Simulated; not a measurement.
# What PBE and r²SCAN cost for Li2RuBr3

The system is a crystal of composition Li2RuBr3. A run at the r²SCAN level (6 atoms, 12×12×4 k mesh) finished in 4.7 min, on 1 thread of an Arm Neoverse N1.

Cell: 6 atoms, space group P-3m1, edges of 3.815, 3.815 and 9.977 Å, angles of 90°, 90° and 120°, 20.95 Å³ per atom. Single points with forces, stress and populations, computed with an electronic-structure code. Settings: a 12×12×4 k mesh; spin-polarised. Each one ran with 1 thread of an Arm Neoverse N1.

| Method | Basis | Gap (eV) | Pressure (GPa) | Largest force (eV/Å) | Net moment (μB) | Wall time | Notes |
| --- | --- | --- | --- | --- | --- | --- | --- |
| PBE | PAW, 420 eV | none | 0.0 | 0.002 | 3.00 | 4.7 min | also bands on a path, DOS, Bader charges and fields on a grid |
| r²SCAN | PAW, 500 eV | none | 0.3 | 0.053 | 3.00 | 4.7 min |  |

No cost ratio is given, since the runs differ in settings.

The r²SCAN run was launched with `dft run input.yaml --threads 1 --pin off --max-ram 2560MiB --backend cpu --events-out ev --progress --plain --runs-dir out`.

Each time is the wall time of a single run on a host shared with other jobs, which makes it rough. The times of the program are those of a development build of December 2026. With spin, its times can include a search for a lower state. Some runs may not have reached the lowest state. The results hold for the settings shown, and need not be converged.
